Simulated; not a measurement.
# Si2NH5OF2: results and run times by method

Si2NH5OF2 (SMILES O[SiH](F)N[SiH2]F) has 11 atoms, and is taken here as neutral and with spin multiplicity 3, which need not be its ground state. A run at the r²SCAN0/6-31G* level (102 basis functions) took 21 s, on 2 threads of an AMD EPYC 7R13 (Zen 3). Every run below took under a minute.

Neighbour distances include: Si–F 1.59 to 1.60 Å, Si–O 1.63 Å, Si–N 1.71 Å, Si–H 1.47 to 1.48 Å. Single points, run with an electronic-structure code. Settings: 6-31G* (102 functions). Each one ran with 2 threads of an AMD EPYC 7R13 (Zen 3).

| Method | Energy (hartree) | Dipole (D) | Wall time | Notes |
| --- | --- | --- | --- | --- |
| wPBEh | −911.04435 | – | 8.5 s | unrestricted; density fitting |
| r²SCAN0 | −911.30983 | 0.75 | 21 s | restricted open-shell; also forces |

No cost ratio is given, since the runs differ in settings.

The r²SCAN0 run was launched with `dft run in.yaml --threads 2 --pin off --events-out ev --progress --plain --max-ram 20480MiB --backend cpu`.

Times are wall-clock times, each measured once on a shared host, where other jobs can slow it. The program was a development build of December 2026, and later builds may differ in speed. Unless noted, its times include a search for a lower state from other starts. Results belong to these settings; their convergence is not shown here.
